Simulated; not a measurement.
The cost of calculations on Cd3S4

Cd3S4 has 7 atoms, and is taken here with a charge of −1 and with spin multiplicity 2. A run at the RPA@PBE/def2-TZVPD level (304 basis functions) took 17 s, on 4 threads of an Intel Xeon 6975P-C (Granite Rapids), building on an earlier run. Every run below took under a minute.

Neighbour distances: Cd–Cd 2.91 to 3.21 Å, Cd–S 2.33 to 3.07 Å, S–S 2.08 to 2.18 Å. Single points, run with an electronic-structure code. Settings: def2-TZVPD (304 functions); unrestricted; no search from other starts; core potential; started from an earlier run. Hardware for each run: 4 threads of an Intel Xeon 6975P-C (Granite Rapids).

Method     Energy (hartree)  Correlation energy (hartree)  Wall time  Notes
PBE-D4     −2095.70404       –                             6.0 s      also forces
r²SCAN-D4  −2096.41579       –                             14 s
BHLYP-D4   −2096.06486       –                             15 s
LC-ωPBE    −2095.88697       –                             11 s
PBE0-D4    −2095.77911       –                             14 s
MP2        −2093.15129       −2.21815                      17 s       20 frozen orbitals
RPA@PBE    −2093.92051       −3.13215                      17 s       20 frozen orbitals

No ratio to PBE-D4 is drawn for the higher levels, since the runs differ in settings.

The RPA@PBE run was launched with:
    dft run in.yaml --threads 4 --pin off --events-out ev --progress --plain --max-ram 4787MiB

Times are wall-clock times, each measured once on a shared host, where other jobs can slow it. The times of the program are those of a development build of December 2026. Results belong to these settings; their convergence is not shown here.
